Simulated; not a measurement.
CH6ClSn at 2 levels of theory: results, times and hardware

CH6ClSn has 9 atoms, and is taken here as neutral and with spin multiplicity 2. A geometry optimisation at the BHLYP/def2-SVP level (88 basis functions) needed 17 s, on 4 threads of an Arm Neoverse V2.

Neighbour distances at the start: Sn–Cl 2.36 Å, Sn–H 1.70 to 1.73 Å, C–H 1.08 Å. No bond of normal length joins SnH3Cl and CH3, which come within 2.32 Å. Geometry optimisation, run with an electronic-structure code. Settings: def2-SVP (88 functions); unrestricted; core potential. BHLYP took 17 s on 4 threads of an Arm Neoverse V2. Result: energy −715.87446 hartree, dipole 2.72 D.

Neighbour distances at the start: Sn–Cl 2.40 Å, Sn–H 1.71 Å, C–H 1.09 Å. No bond of normal length joins SnH3Cl and CH3, which come within 2.98 Å. Geometry optimisation, run with an electronic-structure code. Settings: def2-SVP (88 functions); unrestricted; core potential. r²SCAN-D4 took 26 s on 4 threads of an Arm Neoverse V1. Result: energy −715.99659 hartree, dipole 2.59 D.

The BHLYP run was launched with:
    dft run input.yaml --threads 4 --pin off --max-ram 5120MiB --backend cpu --events-out ev --progress --plain --runs-dir out

Times are wall-clock times, each measured once on a host shared with other jobs, which makes it rough. The program was a development build of December 2026, and later builds may differ in speed. Unless noted, its times include a search for a lower state from other starts. The results hold for the settings shown, and need not be converged.
